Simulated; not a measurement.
CH4ClOSi: results and run times by method

CH4ClOSi (SMILES O[SiH+]CCl) has 8 atoms, and is taken here with a charge of +1 and with spin multiplicity 1. A geometry optimisation at the PBE0-D4/def2-SVP level (84 basis functions) took 63 s, on 1 thread of an Arm Neoverse N1. Every run below took under five minutes.

Neighbour distances at the start include: C–Cl 1.84 Å, Si–O 1.57 Å, Si–C 1.88 Å, Si–H 1.44 Å. Geometry optimisations, run with an electronic-structure code. Settings: def2-SVP (84 functions).

Method   Energy (hartree)  Wall time  Hardware                   Notes
PBE      −864.37373        19 s       1 thread, Arm Neoverse V1  no search from other starts
PBE0-D4  −864.44756        63 s       1 thread, Arm Neoverse N1

No ratio is drawn from the two times, since the runs differ in hardware and settings.

The PBE0-D4 run was launched with:
    dft run input.yaml --threads 1 --pin off --max-ram 2048MiB --backend cpu --events-out ev --progress --plain --runs-dir out

Each time is the wall time of a single run on a shared host, where other jobs can slow it. The times of the program are those of a development build of December 2026. Unless noted, its times include a search for a lower state from other starts. The results hold for the settings shown, and need not be converged.
